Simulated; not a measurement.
# How long does CCSD(T) take for C6H10O?

C6H10O (SMILES CC1CC(C=O)C1) has 17 atoms, and is taken here as neutral and with spin multiplicity 1. A run at the CCSD(T)/def2-SVP level (148 basis functions) needed 91 s, on 2 threads of an Intel Xeon at 2.5 GHz (Skylake/Cascade Lake). Every run below took under five minutes.

Neighbour distances: C–O 1.20 Å, C–C 1.50 to 1.56 Å, C–H 1.10 to 1.12 Å. Single points, run with an electronic-structure code. Each run used 2 threads of an Intel Xeon at 2.5 GHz (Skylake/Cascade Lake).
- MP2 (def2-TZVPP, 357 functions; 7 frozen orbitals): 43 s; energy −309.21112 hartree, correlation energy −1.23879 hartree
- CCSD(T) (def2-SVP, 148 functions; 7 frozen orbitals): 91 s; energy −308.74421 hartree, correlation energy −1.11479 hartree

No cost ratio is given, since the runs differ in settings.

Another geometry was used too. Neighbour distances: C–O 1.20 Å, C–C 1.50 to 1.55 Å, C–H 1.09 to 1.11 Å. Single point, run with an electronic-structure code. Settings: def2-SVP (148 functions); no search from other starts. r²SCAN-D4 took 5.4 s on 2 threads of an Intel Xeon at 2.5 GHz (Skylake/Cascade Lake). Result: energy −309.43424 hartree, HOMO–LUMO gap 4.57 eV.

The CCSD(T)/def2-SVP run was launched with `dft run input.yaml --threads 2 --pin off --max-ram 5220MiB --events-out events.jsonl --progress --plain --runs-dir runs`.

Each time is the wall time of a single run on a shared host, where other jobs can slow it. The times of the program are those of a development build of December 2026. Unless noted, its times include a search for a lower state from other starts. Results belong to these settings; their convergence is not shown here.
